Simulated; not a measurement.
Timings for CH5BFGe: HF and r²SCAN

CH5BFGe has 9 atoms, and is taken here as neutral and with spin multiplicity 2. A run at the r²SCAN-D4/def2-SVP level (99 basis functions) took 1.6 s, on 2 threads of an Intel Xeon 6975P-C (Granite Rapids). Every run below took under ten seconds.

Neighbour distances: B–F 1.33 Å, B–C 1.56 Å, Ge–H 1.64 Å, C–H 1.09 Å. No bond of normal length joins CH3BF and GeH2, which come within 2.49 Å. Single points, computed with an electronic-structure code. Settings: unrestricted. Hardware for each run: 2 threads of an Intel Xeon 6975P-C (Granite Rapids).

Method     Basis                    Energy (hartree)  Wall time  Notes
r²SCAN-D4  def2-SVP (99 functions)  −2242.25657       1.6 s      no search from other starts
HF         STO-3G (38 functions)    −2214.36796       0.32 s

No cost ratio is given, since the runs differ in settings.

The r²SCAN-D4/def2-SVP run was launched with:
    dft run input.yaml --threads 2 --pin off --max-ram 4350MiB --events-out events.jsonl --progress --plain --runs-dir runs

Each time is the wall time of a single run on a shared host, where other jobs can slow it. The times of the program are those of a development build of December 2026. Unless noted, its times include a search for a lower state from other starts. The results hold for the settings shown, and need not be converged.
